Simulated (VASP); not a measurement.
# The cost of calculations on Cs2ZnSe2

The system is a crystal of composition Cs2ZnSe2. A run at the r²SCAN level (10 atoms, 3×2×4 k mesh) took 9.9 min in VASP, with 1 MPI rank on an Intel Xeon.

Cell: 10 atoms, space group Pbam, edges of 8.058, 10.170 and 4.638 Å, angles of 90°, 38.01 Å³ per atom. Single points with forces and stress, computed with VASP 6.6.1. Settings: plane waves to 520 eV with PAW (Cs_sv, Se, Zn); a 3×2×4 k mesh; no spin polarisation. Hardware for each run: 1 MPI rank on an Intel Xeon.
- PBE: 3.1 min; gap 1.73 eV, pressure 0.3 GPa, largest force 1.216 eV/Å
- PBEsol: 3.2 min; gap 1.64 eV, pressure −1.2 GPa, largest force 1.340 eV/Å
- r²SCAN: 9.9 min; gap 2.07 eV, pressure −0.4 GPa, largest force 1.503 eV/Å

On like hardware and at like settings, r²SCAN took about 3.2 times as long as PBE. The gap is 0.34 eV wider with r²SCAN than with PBE. The forces show that the atoms are well away from equilibrium. The time of r²SCAN includes a first step with PBE, which took 3.2 min.

Each step of the r²SCAN run was launched with `mpirun -np 1 vasp_std > vasp.out`.

Each time is the wall time of a single run on a shared host, where other jobs can slow it. Gaps are read on the k mesh, which can miss the band edges. Results belong to these settings; their convergence is not shown here.
